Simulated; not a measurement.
# W2P2 at 11 levels of theory: results, times and hardware

W2P2 has 4 atoms, and is taken here as neutral and with spin multiplicity 1. A run at the CCSD(T)/def2-TZVPP level (196 basis functions) took 85 s, on 4 threads of an Arm Neoverse V1, building on an earlier run. Every run below took under five minutes.

Neighbour distances: W–W 2.24 Å, W–P 2.23 to 2.52 Å. Single points, computed with an electronic-structure code. Settings: no search from other starts; core potential; started from an earlier run. Hardware for each run: 4 threads of an Arm Neoverse V1.

| Method | Basis | Energy (hartree) | Correlation energy (hartree) | HOMO–LUMO gap (eV) | Dipole (D) | Wall time | Notes |
| --- | --- | --- | --- | --- | --- | --- | --- |
| LDA | def2-TZVP (154 functions) | −814.19241 | – | 0.76 | – | 1.1 s |  |
| PBE-D4 | def2-TZVP (154 functions) | −816.68016 | – | 0.80 | – | 1.9 s |  |
| B97M-V | def2-TZVP (154 functions) | −816.67668 | – | 0.84 | – | 9.0 s |  |
| r²SCAN-D4 | def2-TZVP (154 functions) | −816.89006 | – | 0.98 | 3.69 | 6.0 s | also forces |
| HF | def2-TZVP (154 functions) | −814.09715 | – | 6.28 | – | 4.3 s |  |
| PBE0-D4 | def2-TZVP (154 functions) | −816.58740 | – | 2.28 | – | 3.1 s |  |
| r²SCAN0-D4 | def2-TZVP (154 functions) | −816.73352 | – | 2.41 | – | 6.5 s |  |
| B2PLYP | def2-TZVP (154 functions) | −816.39537 | – | – | – | 6.0 s | 10 frozen orbitals |
| MP2 | def2-TZVP (154 functions) | −815.38035 | −1.28319 | – | – | 5.0 s | 10 frozen orbitals |
| RPA@PBE | def2-TZVP (154 functions) | −815.61523 | −1.59349 | – | – | 5.0 s | 10 frozen orbitals |
| CCSD(T) | def2-TZVPP (196 functions) | −815.45740 | −1.35379 | – | – | 85 s | 10 frozen orbitals |

No ratio to PBE-D4/def2-TZVP is drawn for the higher levels, because of different settings or a start from an earlier run. The T1 diagnostic reaches 0.055, so coupled cluster is less dependable here than usual.

The CCSD(T)/def2-TZVPP run was launched with `dft run in.yaml --threads 4 --pin off --events-out ev --progress --plain --max-ram 3916MiB`.

Each time is the wall time of a single run on a shared host, where other jobs can slow it. The times of the program are those of a development build of December 2026. Results belong to these settings; their convergence is not shown here.
